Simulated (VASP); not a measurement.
How long does r²SCAN take for HfW2S6?

The system is a crystal of composition HfW2S6. A run at the r²SCAN level (9 atoms, 8×8×8 k mesh) finished in 16 min in VASP, with 1 MPI rank on an Intel Xeon.

Cell: 9 atoms, space group Fm-3m, edges of 6.590 Å, angles of 60°, 22.48 Å³ per atom. Single points, computed with VASP 6.6.1. Settings: an 8×8×8 k mesh; no spin polarisation.

Method  Basis                         Gap (eV)  Pressure (GPa)  Wall time  Hardware                                         Notes
PBE     PAW (Hf_pv, S, W_sv), 520 eV  none      −0.1            3.6 min    1 MPI rank, Intel Xeon 6975P-C (Granite Rapids)  also fields on a grid
r²SCAN  PAW (Hf_pv, S, W_sv), 550 eV  none      −1.7            16 min     1 MPI rank, Intel Xeon

No ratio is drawn from the two times, since the runs differ in hardware and settings. The time of r²SCAN includes a first step with PBE, which took 4.5 min. A busy host probably lengthened the run of PBE.

Each step of the r²SCAN run was launched with:
    mpirun -np 1 vasp_std > vasp.out

Each time is the wall time of a single run on a host shared with other jobs, which makes it rough. Results belong to these settings; their convergence is not shown here.
